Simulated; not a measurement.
# The cost of calculations on Si48O95Cl

The system is a supercell of composition Si48O95Cl. A run at the r²SCAN level (144 atoms, 1×1×1 k mesh) needed 97 s, on 8 threads of an Arm Neoverse V2. Every run below took under ten minutes.

Cell: 144 atoms, edges of 11.362, 14.372 and 14.189 Å, angles of 90°, 90° and 108.4°, 15.27 Å³ per atom. Single points with forces, computed with an electronic-structure code. Settings: spin-polarised; total moment held. Hardware for each run: 8 threads of an Arm Neoverse V2.

| Method | Basis | k mesh | Gap (eV) | Largest force (eV/Å) | Net moment (μB) | Wall time | Notes |
| --- | --- | --- | --- | --- | --- | --- | --- |
| PBE | PAW (an earlier set), 420 eV | 2×2×2 shifted | 1.67 | 0.028 | 1.00 | 9.2 min | started from an earlier run; also populations, field gradients and analysis of states |
| r²SCAN | PAW (an earlier set), 500 eV | 1×1×1 | 2.54 | 0.548 | 1.00 | 97 s |  |

No cost ratio is given, since the runs differ in settings.

The r²SCAN run was launched with `dft run input.yaml --threads 8 --pin off --max-ram 19783MiB --backend cpu --events-out ev --progress --plain --runs-dir out`.

Each time is the wall time of a single run on a host shared with other jobs, which makes it rough. The times of the program are those of a development build of December 2026. With spin, its times can include a search for a lower state. Gaps lie between the cell's highest filled and lowest empty level on the k mesh. The results hold for the settings shown, and need not be converged.
